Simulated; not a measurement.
# Timings for Be3CdTe4: PBE and r²SCAN

The system is a crystal of composition Be3CdTe4. A run at the r²SCAN level (16 atoms, 4×4×4 k mesh) took 3.0 min, on 1 thread of an Intel Xeon at 2.7 GHz.

Cell: 16 atoms, space group Pmn2_1, edges of 8.322, 7.179 and 6.846 Å, angles of 90°, 25.56 Å³ per atom. Single points, run with an electronic-structure code. Settings: a 4×4×4 k mesh; no spin polarisation. Each run used 1 thread of an Intel Xeon at 2.7 GHz.

| Method | Basis | Gap (eV) | Pressure (GPa) | Largest force (eV/Å) | Wall time | Notes |
| --- | --- | --- | --- | --- | --- | --- |
| PBE | PAW, 420 eV | 1.80 | – | – | 12 min | started from an earlier run; also bands on a path |
| r²SCAN | PAW, 500 eV | 2.16 | −0.5 | 0.100 | 3.0 min | also forces and stress |

No ratio is drawn from the two times, since the runs differ in settings.

The r²SCAN run was launched with `dft run input.yaml --threads 1 --pin off --max-ram 2560MiB --backend cpu --events-out ev --progress --plain --runs-dir out`.

Each time is the wall time of a single run on a host shared with other jobs, which makes it rough. The times of the program are those of a development build of December 2026. Gaps are read on the k mesh, which can miss the band edges. The results hold for the settings shown, and need not be converged.
